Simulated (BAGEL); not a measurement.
# The cost of calculations on C4H2N2

C4H2N2 has 8 atoms, and is taken here with a charge of +2 and with spin multiplicity 1. A run at the B3LYP/def2-SVP level (94 basis functions) needed 47 s in BAGEL, on 1 thread of an AMD EPYC 7571. Every run below took under a minute.

Neighbour distances: C–N 1.13 to 1.23 Å, C–C 1.21 to 1.46 Å, N–H 1.01 Å, C–H 1.06 Å. Single points, computed with BAGEL 1.2.2. Settings: def2-SVP (94 functions); density fitting with qzvpp-jkfit. Hardware for each run: 1 thread of an AMD EPYC 7571.
- HF: 13 s; energy −260.11219 hartree, HOMO–LUMO gap 5.98 eV
- B3LYP: 47 s; energy −261.74175 hartree, HOMO–LUMO gap 1.17 eV
- PBE0: 44 s; energy −261.41644 hartree, HOMO–LUMO gap 1.42 eV

At the same numerical settings on the same kind of machine, PBE0 took about 3.5 times as long as HF.

The B3LYP run was launched with `BAGEL_NUM_THREADS=1 BAGEL input.json > input.out`.

Times are wall-clock times, each measured once on a host shared with other jobs, which makes it rough. Results belong to these settings; their convergence is not shown here.
